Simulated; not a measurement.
# GaAlH3O: results and run times by method

GaAlH3O (SMILES [O]1[AlH][GaH2-]1) has 6 atoms, and is taken here with a charge of −1 and with spin multiplicity 1. A run at the r²SCAN-D4/def2-SVPD level (109 basis functions) finished in 1.9 s, on 2 threads of an Arm Neoverse V2.

Neighbour distances include: Ga–Al 2.40 Å, Ga–O 2.23 Å, Al–O 1.64 Å, Ga–H 1.69 to 1.70 Å. Single points, run with an electronic-structure code. Each one ran with 2 threads of an Arm Neoverse V2.

| Method | Basis | Energy (hartree) | HOMO–LUMO gap (eV) | Wall time | Notes |
| --- | --- | --- | --- | --- | --- |
| r²SCAN-D4 | def2-SVPD (109 functions) | −2243.91070 | 2.75 | 1.9 s | no search from other starts |
| HF | STO-3G (35 functions) | −2215.25186 | – | 0.16 s |  |

No ratio is drawn from the two times, since the runs differ in settings. The highest filled level lies above zero in at least one run, where the extra charge is then held only by the finite basis.

The r²SCAN-D4/def2-SVPD run was launched with `dft run input.yaml --threads 2 --pin off --max-ram 4350MiB --events-out events.jsonl --progress --plain --runs-dir runs`.

Times are wall-clock times, each measured once on a host shared with other jobs, which makes it rough. The times of the program are those of a development build of December 2026. Unless noted, its times include a search for a lower state from other starts. The results hold for the settings shown, and need not be converged.
